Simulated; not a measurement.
# The cost of calculations on Zn2OF2

Zn2OF2 has 5 atoms, and is taken here with a charge of −1 and with spin multiplicity 2. A run at the PBE0-D4/def2-TZVPD level (222 basis functions) finished in 12 s, on 4 threads of an Arm Neoverse V2, building on an earlier run. Every run below took under a minute.

Neighbour distances: Zn–F 1.74 Å, Zn–O 1.75 Å. Single points, run with an electronic-structure code. Settings: def2-TZVPD (222 functions); unrestricted; no search from other starts; started from an earlier run. Each one ran with 4 threads of an Arm Neoverse V2.
- PBE-D4: 5.5 s; energy −3833.17153 hartree
- r²SCAN-D4: 13 s; energy −3833.81764 hartree
- PBE0-D4: 12 s; energy −3833.18619 hartree

No ratio to PBE-D4 is drawn for r²SCAN-D4 or PBE0-D4, because of a start from an earlier run. The highest filled level lies above zero in at least one run, where the extra charge is then held only by the finite basis.

The PBE0-D4 run was launched with `dft run in.yaml --threads 4 --pin off --events-out ev --progress --plain --max-ram 3916MiB`.

Times are wall-clock times, each measured once on a shared host, where other jobs can slow it. The times of the program are those of a development build of December 2026. The results hold for the settings shown, and need not be converged.
